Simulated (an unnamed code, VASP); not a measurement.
# Timings for WPd3N4: PBEsol and r²SCAN

The system is a crystal of composition WPd3N4. A relaxation of cell and atoms at the r²SCAN+rVV10 level (8 atoms, 6×6×6 k mesh) took 16 s in the unnamed code, on 4 threads of an Arm Neoverse V1.

Starting cell: 8 atoms, space group Pm-3m, edges of 4.365 Å, angles of 90°, 10.40 Å³ per atom. Relaxation of cell and atoms, computed with the unnamed code. Settings: plane waves to 500 eV with PAW; a 6×6×6 k mesh; no spin polarisation. r²SCAN+rVV10 took 16 s on 4 threads of an Arm Neoverse V1. Result: relaxed volume 10.48 Å³/atom, no gap.

The cell is the same as at the start above. Single point, run with VASP 6.6.1. Settings: plane waves to 600 eV with PAW (N, Pd, W_sv); a 4×4×4 k mesh; no spin polarisation; PBEsol. Result: no gap, pressure 0.1 GPa.

The r²SCAN+rVV10 run was launched with `dft run input.yaml --threads 4 --pin off --max-ram 4608MiB --backend cpu --events-out ev --progress --plain --runs-dir out`.

Times are wall-clock times, each measured once on a host shared with other jobs, which makes it rough. The unnamed code was a development build of December 2026, and later builds may differ in speed. Results belong to these settings; their convergence is not shown here.
